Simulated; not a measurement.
# CH6GeS at 2 levels of theory: results, times and hardware

CH6GeS has 9 atoms, and is taken here with a charge of −1 and with spin multiplicity 2. A run at the LC-ωPBE/cc-pVDZ level (89 basis functions) finished in 3.7 s, on 2 threads of an AMD EPYC 9R45 (Zen 5). Every run below took under ten seconds.

Neighbour distances: Ge–S 2.16 Å, C–S 1.84 Å, Ge–H 1.56 to 1.60 Å, C–H 1.08 to 1.27 Å. The geometry need not be a minimum. Single point with forces, run with an electronic-structure code. Settings: cc-pVDZ (89 functions); unrestricted. LC-ωPBE took 3.7 s on 2 threads of an AMD EPYC 9R45 (Zen 5). Result: energy −2516.35903 hartree.

Another geometry was used too. Neighbour distances: Ge–S 2.14 Å, C–S 1.97 Å, Ge–H 1.42 to 1.72 Å, C–H 0.97 to 1.07 Å. The geometry need not be a minimum. Single point with forces, run with an electronic-structure code. Settings: 6-31G (61 functions); restricted open-shell. RPBE took 1.2 s on 2 threads of an AMD EPYC 9R45 (Zen 5). Result: energy −2516.26587 hartree.

The LC-ωPBE/cc-pVDZ run was launched with `dft run in.yaml --threads 2 --pin off --events-out ev --progress --plain --max-ram 4352MiB`.

Each time is the wall time of a single run on a shared host, where other jobs can slow it. The times of the program are those of a development build of December 2026. Unless noted, its times include a search for a lower state from other starts. The results hold for the settings shown, and need not be converged.
